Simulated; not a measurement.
# Timings for Ca32CF63: PBEsol and HSE06

The system is a supercell of composition Ca32CF63 with a charge of −1 per cell. A run at the HSE06 level (96 atoms, 1×1×1 shifted k mesh) took 72 s, on one NVIDIA GB200 GPU and 8 threads of an Arm Neoverse V2. Every run below took under five minutes.

Cell: 96 atoms, edges of 10.843 Å, angles of 90°, 13.28 Å³ per atom. Single point with forces, populations and analysis of states, run with an electronic-structure code. Settings: plane waves to 420 eV with PAW; a 1×1×1 shifted k mesh; spin-polarised; symmetry off. HSE06 took 72 s on one NVIDIA GB200 GPU and 8 threads of an Arm Neoverse V2. Result: gap 2.19 eV, largest force 0.041 eV/Å, net moment 2.00 μB.

Starting cell: 96 atoms, edges of 10.843 Å, angles of 90°, 13.28 Å³ per atom. Its atoms' positions may differ from those above. Relaxation of the atoms, computed with an electronic-structure code. Further output: populations. Settings: plane waves to 420 eV with PAW; a 1×1×1 shifted k mesh; no spin polarisation; symmetry off. PBEsol took 7.0 s on one NVIDIA GB200 GPU and 8 threads of an Arm Neoverse V2. Result: no gap.

The HSE06 run was launched with `dft run in.yaml --threads 8 --pin off --max-ram 118750MiB --runs-dir r --events-out ev --progress --plain --backend cuda --devices 0, --max-vram 170GiB`.

Times are wall-clock times, each measured once on a host shared with other jobs, which makes it rough. Other jobs may have used the GPU too. The times of the program are those of a development build of December 2026. With spin, its times can include a search for a lower state. Gaps lie between the cell's highest filled and lowest empty level on the k mesh. The 1×1×1 mesh is coarse, and a denser one would cost more. Results belong to these settings; their convergence is not shown here.
